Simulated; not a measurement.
# What B97M-V and RPA@HF cost for C6H16F2N2Ti

C6H16F2N2Ti (SMILES CC(C)[NH][Ti]([F])([F])[NH]C(C)C) has 27 atoms, and is taken here as neutral and with spin multiplicity 3, which need not be its ground state. A run at the RPA@HF/def2-mTZVPP level (323 basis functions) needed 13 s, on one NVIDIA H100 GPU and 11 threads of an AMD EPYC 7R13 (Zen 3). Every run below took under a minute.

Neighbour distances include: Ti–F 1.77 Å, Ti–N 1.87 Å, C–N 1.45 Å, C–C 1.52 Å. Single points, computed with an electronic-structure code. Settings: unrestricted.

| Method | Basis | Energy (hartree) | Correlation energy (hartree) | Wall time | Hardware | Notes |
| --- | --- | --- | --- | --- | --- | --- |
| PBE-QIDH | 6-31G (149 functions) | −1395.42178 | – | 17 s | 11 threads, AMD EPYC 7R13 (Zen 3) | 15 frozen orbitals |
| RPA@HF | def2-mTZVPP (323 functions) | −1395.09000 | −2.06022 | 13 s | 1 × NVIDIA H100 + 11 threads, AMD EPYC 7R13 (Zen 3) | 19 frozen orbitals |

No cost ratio is given, since the runs differ in hardware and settings.

Another geometry was used too. Neighbour distances include: Ti–F 1.70 Å, Ti–N 1.80 Å, Ti–C 2.94 Å, C–N 1.39 Å. The geometry need not be a minimum. Single point, run with an electronic-structure code. Settings: cc-pVTZ (592 functions); unrestricted; no search from other starts. B97M-V took 4.6 s on one NVIDIA H100 GPU and 11 threads of an AMD EPYC 7R13 (Zen 3). Result: energy −1396.91142 hartree.

The RPA@HF/def2-mTZVPP run was launched with `dft run in.yaml --threads 11 --pin off --events-out ev --progress --plain --max-ram 110592MiB --backend cuda --devices 0, --max-vram 75GiB`.

Times are wall-clock times, each measured once on a host shared with other jobs, which makes it rough. The times of the program are those of a development build of December 2026. Unless noted, its times include a search for a lower state from other starts. Results belong to these settings; their convergence is not shown here.
